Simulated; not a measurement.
# The cost of calculations on BSiH5SO2

BSiH5SO2 (SMILES OB(O)S[SiH3]) has 10 atoms, and is taken here as neutral and with spin multiplicity 1. A run at the CCSD(T)/def2-TZVPP level (247 basis functions) took 2.2 min, on 4 threads of an Arm Neoverse V1. Every run below took under five minutes.

Neighbour distances include: Si–S 2.13 Å, B–S 1.86 Å, B–O 1.35 to 1.36 Å, Si–H 1.48 to 1.49 Å. Single points, computed with an electronic-structure code. Each run used 4 threads of an Arm Neoverse V1.

| Method | Basis | Energy (hartree) | Correlation energy (hartree) | HOMO–LUMO gap (eV) | Dipole (D) | Wall time | Notes |
| --- | --- | --- | --- | --- | --- | --- | --- |
| BLYP-D4 | def2-TZVPP (247 functions) | −866.21639 | – | 5.40 | – | 2.1 s |  |
| revPBE-D4 | def2-TZVPP (247 functions) | −866.07630 | – | 5.51 | – | 2.1 s |  |
| B97M-V | def2-TZVPP (247 functions) | −866.03883 | – | 6.10 | – | 8.5 s |  |
| r²SCAN-D4 | def2-TZVPP (247 functions) | −866.10703 | – | 6.15 | 1.75 | 4.9 s | also forces |
| HSE06-D4 | def2-TZVPP (247 functions) | −865.77364 | – | 6.77 | – | 3.4 s |  |
| PBE0-D4 | def2-TZVPP (247 functions) | −865.79660 | – | 7.54 | – | 3.1 s |  |
| r²SCAN0-D4 | def2-TZVPP (247 functions) | −866.07614 | – | 7.99 | – | 5.5 s |  |
| PBE-QIDH | def2-TZVPP (247 functions) | −865.59770 | – | – | – | 5.5 s | 13 frozen orbitals |
| MP2 | def2-QZVPP (461 functions) | −865.02725 | −0.94881 | – | – | 20 s | 13 frozen orbitals |
| RPA@PBE | def2-TZVPP (247 functions) | −865.41910 | −1.43469 | – | – | 4.9 s | 13 frozen orbitals |
| CCSD(T) | def2-TZVPP (247 functions) | −865.00481 | −0.95495 | – | – | 2.2 min | 13 frozen orbitals |

At the same numerical settings on the same kind of machine, PBE-QIDH/def2-TZVPP took about 2.7 times as long as BLYP-D4/def2-TZVPP, RPA@PBE/def2-TZVPP about 2.4 times and CCSD(T)/def2-TZVPP about 64 times. No ratio to BLYP-D4/def2-TZVPP is drawn for r²SCAN-D4/def2-TZVPP or MP2/def2-QZVPP, since the runs differ in settings.

The CCSD(T)/def2-TZVPP run was launched with `dft run in.yaml --threads 4 --pin off --events-out ev --progress --plain --max-ram 10444MiB`.

Times are wall-clock times, each measured once on a shared host, where other jobs can slow it. The times of the program are those of a development build of December 2026. Unless noted, its times include a search for a lower state from other starts. The results hold for the settings shown, and need not be converged.
